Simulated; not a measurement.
# Timings for SiN3H3: r²SCAN, CCSD(T) and more

SiN3H3 (SMILES N[SiH]1N=N1) has 7 atoms, and is taken here as neutral and with spin multiplicity 1. A run at the CCSD(T)/def2-TZVP level (148 basis functions) finished in 15 s, on 2 threads of an Arm Neoverse V2.

Neighbour distances: Si–N 1.70 to 1.81 Å, N–N 1.24 Å, Si–H 1.46 Å, N–H 1.01 Å. Single points, run with an electronic-structure code. Hardware for each run: 2 threads of an Arm Neoverse V2.
- PBE0 (def2-TZVPD, 181 functions; also forces): 2.7 s; energy −455.27895 hartree, HOMO–LUMO gap 4.45 eV, dipole 3.29 D
- CCSD(T) (def2-TZVP, 148 functions; 8 frozen orbitals): 15 s; energy −454.82037 hartree, correlation energy −0.76754 hartree

No cost ratio is given, since the runs differ in settings.

Another geometry was used too. Neighbour distances: Si–N 1.71 to 1.76 Å, N–N 1.24 Å, Si–H 1.43 Å, N–H 1.01 Å. Single point, computed with an electronic-structure code. Settings: def2-SVP (75 functions); no search from other starts. r²SCAN-D4 took 0.88 s on 2 threads of an Arm Neoverse V2. Result: energy −455.16493 hartree.

The CCSD(T)/def2-TZVP run was launched with `dft run input.yaml --threads 2 --pin off --max-ram 4350MiB --events-out events.jsonl --progress --plain --runs-dir runs`.

Times are wall-clock times, each measured once on a host shared with other jobs, which makes it rough. The times of the program are those of a development build of December 2026. Unless noted, its times include a search for a lower state from other starts. Results belong to these settings; their convergence is not shown here.
